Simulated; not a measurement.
# Timings for CH5AlSe: PBE0, CCSD(T) and more

CH5AlSe has 8 atoms, and is taken here with a charge of +1 and with spin multiplicity 2. A run at the CCSD(T)/def2-SVP level (89 basis functions) finished in 14 s, on 2 threads of an Arm Neoverse V1. Every run below took under a minute.

Neighbour distances: Al–Se 2.27 Å, Al–C 2.33 Å, Al–H 1.56 Å, C–H 1.09 to 1.11 Å. Single points, run with an electronic-structure code. Settings: unrestricted. Each one ran with 2 threads of an Arm Neoverse V1.

| Method | Basis | Energy (hartree) | Correlation energy (hartree) | Wall time | Notes |
| --- | --- | --- | --- | --- | --- |
| PBE0 | def2-TZVPD (182 functions) | −2684.38837 | – | 23 s | also forces |
| MP2 | def2-TZVPP (191 functions) | −2682.82168 | −0.49425 | 16 s | 15 frozen orbitals |
| CCSD(T) | def2-SVP (89 functions) | −2682.36598 | −0.46811 | 14 s | 15 frozen orbitals |

No ratio to PBE0/def2-TZVPD is drawn for MP2/def2-TZVPP or CCSD(T)/def2-SVP, since the runs differ in settings.

The CCSD(T)/def2-SVP run was launched with `dft run input.yaml --threads 2 --pin off --max-ram 4350MiB --events-out events.jsonl --progress --plain --runs-dir runs`.

Times are wall-clock times, each measured once on a shared host, where other jobs can slow it. The program was a development build of December 2026, and later builds may differ in speed. Unless noted, its times include a search for a lower state from other starts. Results belong to these settings; their convergence is not shown here.
